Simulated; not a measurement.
# The cost of calculations on YTi2Ga4

The system is a crystal of composition YTi2Ga4. A relaxation of cell and atoms at the r²SCAN level (7 atoms, 7×7×7 k mesh) needed 28 s, on 2 threads of an AMD EPYC 9R45 (Zen 5). Every run below took under ten minutes.

Starting cell: 7 atoms, space group I4/mmm, edges of 5.481 Å, angles of 104.5°, 104.5° and 120°, 17.65 Å³ per atom. Relaxations of cell and atoms, run with an electronic-structure code. Settings: no spin polarisation.

| Method | Basis | k mesh | Relaxed volume (Å³/atom) | Gap (eV) | Wall time | Hardware |
| --- | --- | --- | --- | --- | --- | --- |
| PBE | PAW, 420 eV | 10×10×10 | 17.90 | none | 3.9 min | 1 thread, Arm Neoverse V2 |
| PBEsol | PAW, 420 eV | 10×10×10 | 17.15 | none | 5.9 min | 1 thread, Intel Xeon at 2.5 GHz (Skylake/Cascade Lake) |
| r²SCAN | PAW (an earlier set), 500 eV | 7×7×7 | 17.58 | none | 28 s | 2 threads, AMD EPYC 9R45 (Zen 5) |

No ratio to PBE is drawn for r²SCAN, since the runs differ in hardware and settings.

The r²SCAN run was launched with `dft run input.yaml --threads 2 --pin off --max-ram 5632MiB --backend cpu --events-out ev --progress --plain --runs-dir out`.

Each time is the wall time of a single run on a host shared with other jobs, which makes it rough. The times of the program are those of a development build of December 2026. Results belong to these settings; their convergence is not shown here.
